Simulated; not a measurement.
CH5ISi at 3 levels of theory: results, times and hardware

CH5ISi has 8 atoms, and is taken here as neutral and with spin multiplicity 3, which need not be its ground state. A run at the PBE0-D4/def2-TZVP level (148 basis functions) needed 5.5 s, on 4 threads of an Intel Xeon at 2.6 GHz. Every run below took under ten seconds.

Neighbour distances: Si–I 2.46 Å, Si–C 1.86 Å, Si–H 1.48 Å, C–H 1.09 Å. Single points, run with an electronic-structure code. Settings: def2-TZVP (148 functions); unrestricted; no search from other starts; core potential. Each run used 4 threads of an Intel Xeon at 2.6 GHz.

Method     Energy (hartree)  Wall time  Notes
PBE-D4     −627.97331        3.6 s      started from an earlier run
r²SCAN-D4  −628.25311        8.5 s      started from an earlier run
PBE0-D4    −628.03227        5.5 s

No ratio to PBE-D4 is drawn for r²SCAN-D4 or PBE0-D4, because of different settings or a start from an earlier run.

The PBE0-D4 run was launched with:
    dft run in.yaml --threads 4 --pin off --events-out ev --progress --plain --max-ram 3916MiB

Times are wall-clock times, each measured once on a host shared with other jobs, which makes it rough. The program was a development build of December 2026, and later builds may differ in speed. Results belong to these settings; their convergence is not shown here.
